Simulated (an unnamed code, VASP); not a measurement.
# RbNH4SO4 at 2 levels of theory: results, times and hardware

The system is a periodic cell of composition RbNH4SO4. A run at the r²SCAN level (44 atoms, 3×4×2 k mesh) needed 2.6 min in the unnamed code, on 1 thread of an Arm Neoverse V2.

Cell: 44 atoms, space group Pnma, edges of 7.608, 6.091 and 10.588 Å, angles of 90°, 11.15 Å³ per atom. Single points with forces, stress, populations and field gradients, run with the unnamed code. Settings: a 3×4×2 k mesh; no spin polarisation. Hardware for each run: 1 thread of an Arm Neoverse V2.
- PBE (plane waves to 420 eV with PAW): 90 s; gap 5.37 eV, pressure 4.8 GPa, largest force 0.965 eV/Å
- r²SCAN (plane waves to 500 eV with PAW): 2.6 min; gap 5.99 eV, pressure 0.8 GPa, largest force 0.263 eV/Å

No ratio is drawn from the two times, since the runs differ in settings.

The cell is the same as above. Single point with forces, stress and field gradients, computed with VASP 6.6.1. Settings: plane waves to 580 eV with PAW (H, N, O, Rb_sv, S); a 3×4×2 k mesh; no spin polarisation; r²SCAN on one NVIDIA H100 GPU and 4 MPI ranks on an AMD EPYC 7R13 (Zen 3). Result: gap 6.00 eV, pressure 0.1 GPa, largest force 0.037 eV/Å.

r²SCAN includes a first step with PBE.

The r²SCAN (unnamed code) run was launched with `dft run input.yaml --threads 1 --pin off --max-ram 2560MiB --backend cpu --events-out ev --progress --plain --runs-dir out`.

Each time is the wall time of a single run on a shared host, where other jobs can slow it. The times of the unnamed code are those of a development build of December 2026. Gaps are read on the k mesh, which can miss the band edges. Results belong to these settings; their convergence is not shown here.
